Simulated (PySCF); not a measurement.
# How long does B3LYP take for BSiNH6O3?

BSiNH6O3 (SMILES N[SiH2]OB(O)O) has 12 atoms, and is taken here as neutral and with spin multiplicity 1. An NMR calculation at the B3LYP/pcSseg-1 level (139 basis functions) needed 20 s in PySCF, on 1 thread of an Arm Neoverse V1.

Neighbour distances include: Si–O 1.69 Å, Si–N 1.72 Å, B–O 1.36 to 1.37 Å, Si–H 1.49 Å. NMR calculations, computed with PySCF 2.14.0 (with in-house routines). Settings: pcSseg-1 (139 functions); density fitting. Each one ran with 1 thread of an Arm Neoverse V1.

| Method | Mean H shielding (ppm) | HOMO–LUMO gap (eV) | Wall time |
| --- | --- | --- | --- |
| OPBE | 28.24 | 6.45 | 19 s |
| PBE | 28.18 | 6.22 | 18 s |
| B3LYP | 28.45 | 8.00 | 20 s |
| PBE0 | 28.27 | 8.64 | 18 s |
| mPW1PW91 | 28.34 | 8.65 | 17 s |

With matching settings and hardware, PBE0 took about as long as PBE.

Each time is the wall time of a single run on a shared host, where other jobs can slow it. Results belong to these settings; their convergence is not shown here.
